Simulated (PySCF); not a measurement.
# How long does TPSS take for DyF2?

DyF2 has 3 atoms, and is taken here with a charge of +2 and with spin multiplicity 1. A run at the TPSS level (58 basis functions) needed 2.0 s in PySCF, on 2 threads of an Arm Neoverse V2, building on an earlier run. Every run below took under ten seconds.

Neighbour distances: Dy–F 1.83 Å. Single points with forces, run with PySCF 2.14.0. Settings: Dy lcecp-2-SVP with ECP54, F def2-SVP (58 functions); density fitting; 8 f electrons in the core, outside the multiplicity; started from an earlier run. Each run used 2 threads of an Arm Neoverse V2.

| Method | Energy (hartree) | HOMO–LUMO gap (eV) | Wall time |
| --- | --- | --- | --- |
| TPSS | −242.86980 | 5.91 | 2.0 s |
| HF | −241.55258 | 16.35 | 0.90 s |

No cost ratio is given, because of a start from an earlier run.

The TPSS run was launched with `OMP_NUM_THREADS=2 python run.py`.

Each time is the wall time of a single run on a shared host, where other jobs can slow it. The results hold for the settings shown, and need not be converged.
